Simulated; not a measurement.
# How long does CCSD(T) take for CuSe2?

CuSe2 has 3 atoms, and is taken here with a charge of +1 and with spin multiplicity 1. A run at the CCSD(T)/def2-TZVPP level (160 basis functions) took 26 s, on 4 threads of an Arm Neoverse V1, building on an earlier run. Every run below took under a minute.

Neighbour distances: Se–Se 2.18 Å, Cu–Se 2.26 Å. Single points, computed with an electronic-structure code. Settings: no search from other starts. Each run used 4 threads of an Arm Neoverse V1.

| Method | Basis | Energy (hartree) | Correlation energy (hartree) | HOMO–LUMO gap (eV) | Wall time | Notes |
| --- | --- | --- | --- | --- | --- | --- |
| PBE-D4 | def2-TZVP (141 functions) | −6442.42156 | – | – | 1.7 s | started from an earlier run |
| r²SCAN-D4 | def2-TZVP (141 functions) | −6443.33055 | – | 0.08 | 4.8 s | started from an earlier run; also forces |
| HF | STO-3G (54 functions) | −6367.19833 | – | 5.44 | 1.5 s |  |
| B3LYP-D4 | def2-TZVP (141 functions) | −6443.49194 | – | 1.35 | 4.1 s | started from an earlier run |
| HSE06-D4 | def2-TZVP (141 functions) | −6442.56214 | – | 0.95 | 3.3 s | started from an earlier run |
| PBE0-D4 | def2-TZVP (141 functions) | −6442.55788 | – | 1.72 | 3.1 s | started from an earlier run |
| PBE-QIDH | def2-TZVP (141 functions) | −6441.63180 | – | – | 4.9 s | 27 frozen orbitals; started from an earlier run |
| MP2 | def2-TZVP (141 functions) | −6439.31616 | −0.93415 | – | 4.2 s | 27 frozen orbitals; started from an earlier run |
| CCSD(T) | def2-TZVPP (160 functions) | −6439.37675 | −0.99399 | – | 26 s | 27 frozen orbitals; started from an earlier run |

No ratio to PBE-D4/def2-TZVP is drawn for the higher levels, because of different settings or a start from an earlier run.

The CCSD(T)/def2-TZVPP run was launched with `dft run in.yaml --threads 4 --pin off --events-out ev --progress --plain --max-ram 3916MiB`.

Times are wall-clock times, each measured once on a shared host, where other jobs can slow it. The times of the program are those of a development build of December 2026. The results hold for the settings shown, and need not be converged.
